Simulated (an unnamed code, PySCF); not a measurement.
C6H10: results and run times by method

C6H10 (SMILES C=CC1(C)CC1) has 16 atoms, and is taken here as neutral and with spin multiplicity 1. A run at the CCSD(T)/def2-SVP level (134 basis functions) finished in 43 s in the unnamed code, on 2 threads of an Arm Neoverse V1.

Neighbour distances: C–C 1.32 to 1.51 Å, C–H 1.08 to 1.09 Å. TDDFT calculations with polarisability, computed with PySCF 2.14.0 (with in-house routines). Settings: def2-SVPD (200 functions); density fitting. Each one ran with 1 thread of an Arm Neoverse V2.

Method  Lowest singlet excitation (eV)  HOMO–LUMO gap (eV)  Notes
B97-D   6.04                            4.98                1 singlet and 5 triplets; Tamm–Dancoff
PBE0    6.39                            7.03                6 singlets and 2 triplets; also fields on a grid

Another geometry was used too. Neighbour distances: C–C 1.34 to 1.52 Å, C–H 1.09 to 1.10 Å. Single points, computed with the unnamed code. Hardware for each run: 2 threads of an Arm Neoverse V1.

Method   Basis                       Energy (hartree)  Correlation energy (hartree)  Wall time  Notes
MP2      def2-TZVPP (326 functions)  −234.06811        −1.01121                      19 s       6 frozen orbitals
CCSD(T)  def2-SVP (134 functions)    −233.73726        −0.93098                      43 s       6 frozen orbitals

No ratio is drawn from the two times, since the runs differ in settings.

Neighbour distances: C–C 1.32 to 1.51 Å, C–H 1.08 to 1.09 Å. Single point, computed with the unnamed code. Settings: def2-SVP (134 functions); no search from other starts. r²SCAN-D4 took 3.6 s on 2 threads of an Arm Neoverse V1. Result: energy −234.28350 hartree, HOMO–LUMO gap 5.42 eV.

The CCSD(T)/def2-SVP run was launched with:
    dft run input.yaml --threads 2 --pin off --max-ram 5220MiB --events-out events.jsonl --progress --plain --runs-dir runs

Each time is the wall time of a single run on a host shared with other jobs, which makes it rough. The times of the unnamed code are those of a development build of December 2026. Unless noted, its times include a search for a lower state from other starts. The results hold for the settings shown, and need not be converged.
